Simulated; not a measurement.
# C3H10AlNSi: results and run times by method

C3H10AlNSi (SMILES C[SiH2]CC#[N+][AlH3-]) has 16 atoms, and is taken here as neutral and with spin multiplicity 1. A run at the CCSD(T)/def2-SVP level (142 basis functions) took 22 s, on 4 threads of an Arm Neoverse V1. Every run below took under a minute.

Neighbour distances include: Si–C 1.87 to 1.93 Å, Al–N 2.01 Å, C–N 1.16 Å, C–C 1.43 Å. Single points, computed with an electronic-structure code. Hardware for each run: 4 threads of an Arm Neoverse V1.

| Method | Basis | Energy (hartree) | Correlation energy (hartree) | Wall time | Notes |
| --- | --- | --- | --- | --- | --- |
| MP2 | def2-TZVPP (348 functions) | −705.73363 | −0.91475 | 9.3 s | 14 frozen orbitals |
| CCSD(T) | def2-SVP (142 functions) | −705.28275 | −0.84695 | 22 s | 14 frozen orbitals |

No ratio is drawn from the two times, since the runs differ in settings.

Another geometry was used too. Neighbour distances include: Si–C 1.88 to 1.96 Å, Al–N 1.97 Å, C–N 1.15 Å, C–C 1.40 Å. Single point, computed with an electronic-structure code. Settings: def2-SVP (142 functions); no search from other starts. r²SCAN-D4 took 2.2 s on 4 threads of an Arm Neoverse V1. Result: energy −706.53590 hartree.

The CCSD(T)/def2-SVP run was launched with `dft run input.yaml --threads 4 --pin off --max-ram 7830MiB --events-out events.jsonl --progress --plain --runs-dir runs`.

Each time is the wall time of a single run on a shared host, where other jobs can slow it. The program was a development build of December 2026, and later builds may differ in speed. Unless noted, its times include a search for a lower state from other starts. Results belong to these settings; their convergence is not shown here.
